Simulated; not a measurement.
# C4H7FN2Si: results and run times by method

C4H7FN2Si (SMILES Cc1c(F)ncn1[SiH3]) has 15 atoms, and is taken here as neutral and with spin multiplicity 1. A run at the r²SCAN-D4/def2-SVP level (151 basis functions) needed 1.7 s, on 4 threads of an Arm Neoverse V2. Every run below took under ten seconds.

Neighbour distances include: Si–N 1.76 Å, C–F 1.34 Å, C–N 1.30 to 1.38 Å, C–C 1.36 to 1.48 Å. Single points, computed with an electronic-structure code. Each run used 4 threads of an Arm Neoverse V2.

| Method | Basis | Energy (hartree) | Wall time | Notes |
| --- | --- | --- | --- | --- |
| r²SCAN-D4 | def2-SVP (151 functions) | −654.90229 | 1.7 s | no search from other starts |
| HF | STO-3G (51 functions) | −644.84054 | 0.18 s |  |

No cost ratio is given, since the runs differ in settings.

The r²SCAN-D4/def2-SVP run was launched with `dft run input.yaml --threads 4 --pin off --max-ram 7830MiB --events-out events.jsonl --progress --plain --runs-dir runs`.

Times are wall-clock times, each measured once on a shared host, where other jobs can slow it. The program was a development build of December 2026, and later builds may differ in speed. Unless noted, its times include a search for a lower state from other starts. The results hold for the settings shown, and need not be converged.
